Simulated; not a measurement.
# LiPS2 at 3 levels of theory: results, times and hardware

LiPS2 (SMILES S=[P+]1[Li-][S]1) has 4 atoms, and is taken here as neutral and with spin multiplicity 1. A run at the CCSD(T)/def2-TZVPP level (145 basis functions) needed 24 s, on 1 thread of an Arm Neoverse V1. Every run below took under a minute.

Neighbour distances: P–S 1.95 to 2.05 Å, Li–S 2.27 Å, Li–P 2.42 Å. Single points, computed with an electronic-structure code. Each one ran with 1 thread of an Arm Neoverse V1.
- PBE0 (def2-TZVPD, 152 functions; also forces): 6.3 s; energy −1144.95503 hartree, HOMO–LUMO gap 3.66 eV, dipole 7.56 D
- CCSD(T) (def2-TZVPP, 145 functions; 15 frozen orbitals): 24 s; energy −1143.95335 hartree, correlation energy −0.59700 hartree

No ratio is drawn from the two times, since the runs differ in settings.

Another geometry was used too. Neighbour distances: P–S 1.93 to 2.03 Å, Li–S 2.26 Å, Li–P 2.46 Å. Single point, run with an electronic-structure code. Settings: def2-SVP (63 functions); no search from other starts. r²SCAN-D4 took 2.0 s on 1 thread of an Arm Neoverse V1. Result: energy −1144.89777 hartree.

The CCSD(T)/def2-TZVPP run was launched with `dft run input.yaml --threads 1 --pin off --max-ram 2610MiB --events-out events.jsonl --progress --plain --runs-dir runs`.

Times are wall-clock times, each measured once on a host shared with other jobs, which makes it rough. The program was a development build of December 2026, and later builds may differ in speed. Unless noted, its times include a search for a lower state from other starts. Results belong to these settings; their convergence is not shown here.
